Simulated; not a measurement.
# The cost of calculations on Ga49N48

The system is a supercell of composition Ga49N48 with a charge of −1 per cell. A run at the HSE06 level (97 atoms, 1×1×1 shifted k mesh) finished in 38 s, on one NVIDIA GB200 GPU and 8 threads of an Arm Neoverse V2. Every run below took under a minute.

Cell: 97 atoms, edges of 9.548, 11.025 and 10.371 Å, angles of 90°, 11.26 Å³ per atom. Single point with forces, populations and analysis of states, computed with an electronic-structure code. Settings: plane waves to 420 eV with PAW; a 1×1×1 shifted k mesh; no spin polarisation; symmetry off. HSE06 took 38 s on one NVIDIA GB200 GPU and 8 threads of an Arm Neoverse V2. Result: gap 0.89 eV, largest force 0.236 eV/Å.

At one k point in this cell, the results of HSE06 may be off.

Starting cell: 97 atoms, edges of 9.548, 11.025 and 10.371 Å, angles of 90°, 11.26 Å³ per atom. Its atoms' positions may differ from those above. Relaxation of the atoms, run with an electronic-structure code. Further output: populations. Settings: plane waves to 420 eV with PAW; a 1×1×1 shifted k mesh; no spin polarisation; symmetry off. PBEsol took 11 s on one NVIDIA GB200 GPU and 8 threads of an Arm Neoverse V2. Result: gap 0.69 eV.

The HSE06 run was launched with `dft run in.yaml --threads 8 --pin off --max-ram 118750MiB --runs-dir r --events-out ev --progress --plain --backend cuda --devices 0, --max-vram 170GiB`.

Times are wall-clock times, each measured once on a shared host, where other jobs can slow it. Other jobs may have used the GPU too. The program was a development build of December 2026, and later builds may differ in speed. Gaps lie between the cell's highest filled and lowest empty level on the k mesh. Some runs may not have reached the lowest state. The results hold for the settings shown, and need not be converged.
